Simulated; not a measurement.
# Na4NbInSi3O12 at 2 levels of theory: results, times and hardware

The system is a periodic cell of composition Na4NbInSi3O12. A run at the r²SCAN level (42 atoms, 3×3×3 k mesh) finished in 3.1 min, on 1 thread of an Intel Xeon Platinum 8375C (Ice Lake). Every run below took under five minutes.

Cell: 42 atoms, space group R3c, edges of 9.200 Å, angles of 60.3°, 13.20 Å³ per atom. Single points with forces, stress, populations and field gradients, run with an electronic-structure code. Settings: a 3×3×3 k mesh; no spin polarisation. Each run used 1 thread of an Intel Xeon Platinum 8375C (Ice Lake).

| Method | Basis | Gap (eV) | Pressure (GPa) | Largest force (eV/Å) | Wall time |
| --- | --- | --- | --- | --- | --- |
| PBE | PAW, 420 eV | 2.58 | −1.0 | 0.408 | 86 s |
| r²SCAN | PAW, 500 eV | 2.90 | −5.4 | 0.330 | 3.1 min |

No ratio is drawn from the two times, since the runs differ in settings.

The r²SCAN run was launched with `dft run input.yaml --threads 1 --pin off --max-ram 2560MiB --backend cpu --events-out ev --progress --plain --runs-dir out`.

Each time is the wall time of a single run on a host shared with other jobs, which makes it rough. The times of the program are those of a development build of December 2026. Gaps are read on the k mesh, which can miss the band edges. The results hold for the settings shown, and need not be converged.
